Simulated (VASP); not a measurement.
# Timings for KAlH4: PBE, r²SCAN and more

The system is a periodic cell of composition KAlH4. A run at the r²SCAN level (24 atoms, 3×5×4 k mesh) needed 17 min in VASP, with 1 MPI rank on an AMD EPYC 9R14 (Zen 4).

Cell: 24 atoms, space group Pnma, edges of 8.768, 5.720 and 7.271 Å, angles of 90°, 15.20 Å³ per atom. Single points with forces, stress and field gradients, computed with VASP 6.6.1. Settings: a 3×5×4 k mesh; no spin polarisation.
- LDA (plane waves to 400 eV with PAW (Al, H, K_sv)): 2.8 min with 1 MPI rank on an Intel Xeon Platinum 8488C (Sapphire Rapids); gap 4.64 eV, pressure −1.6 GPa, largest force 0.119 eV/Å
- PBE (plane waves to 400 eV with PAW (Al, H, K_sv)): 1.8 min on one NVIDIA H100 GPU and 1 MPI rank on an AMD EPYC 7R13 (Zen 3); gap 5.02 eV, pressure 0.2 GPa, largest force 0.021 eV/Å
- r²SCAN (plane waves to 440 eV with PAW (Al, H, K_sv)): 17 min with 1 MPI rank on an AMD EPYC 9R14 (Zen 4); gap 5.51 eV, pressure −0.6 GPa, largest force 0.102 eV/Å

No ratio to PBE is drawn for r²SCAN, since the runs differ in hardware and settings. The time of r²SCAN includes a first step with PBE, which took 3.0 min. A busy host probably lengthened the run of PBE.

Each step of the r²SCAN run was launched with `mpirun -np 1 vasp_std > vasp.out`.

Times are wall-clock times, each measured once on a host shared with other jobs, which makes it rough. Other jobs may have used the GPU too. Gaps are read on the k mesh, which can miss the band edges. The results hold for the settings shown, and need not be converged.
